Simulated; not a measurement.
What r²SCAN and PBE0 cost for BN2H6OF

BN2H6OF (SMILES N[NH2+][BH-](O)F) has 11 atoms, and is taken here as neutral and with spin multiplicity 3, which need not be its ground state. A run at the PBE0/def2-TZVPD level (245 basis functions) took 26 s, on 2 threads of an Arm Neoverse V2. Every run below took under a minute.

Neighbour distances include: B–F 1.40 Å, N–N 1.44 Å, B–O 1.43 Å, B–N 1.63 Å. Single point, run with an electronic-structure code. Settings: def2-TZVPD (245 functions); unrestricted. PBE0 took 26 s on 2 threads of an Arm Neoverse V2. Result: energy −312.67591 hartree.

Another geometry was used too. Neighbour distances include: B–F 1.38 Å, N–N 1.44 Å, B–O 1.41 Å, B–N 1.76 Å. Single point, computed with an electronic-structure code. Settings: def2-SVP (100 functions); unrestricted; no search from other starts. r²SCAN-D4 took 3.9 s on 2 threads of an Arm Neoverse V2. Result: energy −312.47277 hartree.

The PBE0/def2-TZVPD run was launched with:
    dft run input.yaml --threads 2 --pin off --max-ram 4350MiB --events-out events.jsonl --progress --plain --runs-dir runs

Times are wall-clock times, each measured once on a host shared with other jobs, which makes it rough. The program was a development build of December 2026, and later builds may differ in speed. Unless noted, its times include a search for a lower state from other starts. Results belong to these settings; their convergence is not shown here.
